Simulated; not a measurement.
# Timings for Ag3O: PBE and r²SCAN

The system is a crystal of composition Ag3O. A relaxation of cell and atoms at the r²SCAN level (4 atoms, 18×18×18 k mesh) needed 21 min, on 1 thread of an Arm Neoverse V2.

Starting cell: 4 atoms, space group I4/mmm, edges of 5.010 Å, angles of 135.6°, 135.6° and 64.7°, 15.21 Å³ per atom. Relaxations of cell and atoms, run with an electronic-structure code. Settings: an 18×18×18 k mesh; no spin polarisation.
- PBE (plane waves to 420 eV with PAW): 3.9 min on 1 thread of an Intel Xeon 6975P-C (Granite Rapids); relaxed volume 15.65 Å³/atom, no gap
- r²SCAN (plane waves to 500 eV with PAW): 21 min on 1 thread of an Arm Neoverse V2; relaxed volume 15.06 Å³/atom, no gap

No cost ratio is given, since the runs differ in hardware and settings.

The r²SCAN run was launched with `dft run input.yaml --threads 1 --pin off --max-ram 3072MiB --backend cpu --events-out ev --progress --plain --runs-dir out`.

Each time is the wall time of a single run on a host shared with other jobs, which makes it rough. The times of the program are those of a development build of December 2026. Results belong to these settings; their convergence is not shown here.
